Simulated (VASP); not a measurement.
# Sr8Ti6Bi2O24: results and run times by method

The system is a supercell of composition Sr8Ti6Bi2O24. A run at the HSE06 level (40 atoms, 1×1×1 shifted k mesh) took 17 min in VASP, with 1 MPI rank on an Intel Xeon 6975P-C (Granite Rapids).

Cell: 40 atoms, edges of 7.783 Å, angles of 90°, 11.79 Å³ per atom. Single points with forces and stress, computed with VASP 6.6.1. Settings: plane waves to 520 eV with PAW (Bi_d, O, Sr_sv, Ti_sv); a 1×1×1 shifted k mesh; no spin polarisation; symmetry off.
- PBEsol (also fields on a grid): 29 min with 1 MPI rank on an Intel Xeon Platinum 8259CL (Cascade Lake); gap 0.98 eV, pressure 13.7 GPa, largest force 0.148 eV/Å
- HSE06 (PRECFOCK = Fast): 17 min with 1 MPI rank on an Intel Xeon 6975P-C (Granite Rapids); gap 1.84 eV, pressure 14.1 GPa, largest force 0.434 eV/Å

No ratio is drawn from the two times, since the runs differ in hardware and settings. From PBEsol to HSE06 the gap goes from 0.98 to 1.84 eV. The time of HSE06 includes a first step with PBE, which took 2.6 min. A busy host probably lengthened the run of HSE06.

Each step of the HSE06 run was launched with `mpirun -np 1 vasp_std > vasp.out`.

Times are wall-clock times, each measured once on a shared host, where other jobs can slow it. Gaps lie between the cell's highest filled and lowest empty level on the k mesh. The 1×1×1 mesh is coarse, and a denser one would cost more. The results hold for the settings shown, and need not be converged.
